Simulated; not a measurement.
# What PBE and r²SCAN cost for Ta2S4

The system is a sheet of composition Ta2S4. A run at the r²SCAN level (6 atoms, 12×12×1 k mesh) took 4.6 min, on 1 thread of an Arm Neoverse V2. Every run below took under five minutes.

Cell: 6 atoms, edges of 3.338, 3.338 and 41.460 Å, angles of 90°, 90° and 120°. Single points with forces, stress, bands on a path, DOS, Bader charges, populations and fields on a grid, run with an electronic-structure code. Settings: a 12×12×1 k mesh; no spin polarisation.
- LDA (plane waves to 420 eV with PAW): 42 s on 4 threads of an Arm Neoverse V2; no gap, largest force 0.512 eV/Å
- PBE-D3(BJ) (plane waves to 420 eV with PAW): 42 s on 4 threads of an Arm Neoverse V2; no gap, largest force 0.003 eV/Å
- r²SCAN (plane waves to 500 eV with PAW): 4.6 min on 1 thread of an Arm Neoverse V2; no gap, largest force 0.317 eV/Å

No ratio to PBE-D3(BJ) is drawn for r²SCAN, since the runs differ in hardware and settings.

The r²SCAN run was launched with `dft run input.yaml --threads 1 --pin off --max-ram 2560MiB --backend cpu --events-out ev --progress --plain --runs-dir out`.

Each time is the wall time of a single run on a host shared with other jobs, which makes it rough. The times of the program are those of a development build of December 2026. The results hold for the settings shown, and need not be converged.
